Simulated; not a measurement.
# The cost of calculations on GaGeO2F

GaGeO2F (SMILES [F][Ge]12[O][Ga]1[O]2) has 5 atoms, and is taken here as neutral and with spin multiplicity 1. A run at the CCSD(T)/def2-SVP level (106 basis functions) needed 57 s, on 1 thread of an AMD EPYC (Zen 3). Every run below took under a minute.

Neighbour distances: Ga–Ge 2.74 Å, Ge–F 1.75 Å, Ge–O 1.70 Å, Ga–O 2.20 Å. Single points, computed with an electronic-structure code. Hardware for each run: 1 thread of an AMD EPYC (Zen 3).

| Method | Basis | Energy (hartree) | Correlation energy (hartree) | Wall time | Notes |
| --- | --- | --- | --- | --- | --- |
| MP2 | def2-TZVPP (189 functions) | −4249.13086 | −1.18342 | 22 s | 21 frozen orbitals |
| CCSD(T) | def2-SVP (106 functions) | −4248.10378 | −1.00047 | 57 s | 21 frozen orbitals |

No ratio is drawn from the two times, since the runs differ in settings.

The CCSD(T)/def2-SVP run was launched with `dft run input.yaml --threads 1 --pin off --max-ram 2610MiB --events-out events.jsonl --progress --plain --runs-dir runs`.

Times are wall-clock times, each measured once on a host shared with other jobs, which makes it rough. The program was a development build of December 2026, and later builds may differ in speed. Unless noted, its times include a search for a lower state from other starts. The results hold for the settings shown, and need not be converged.
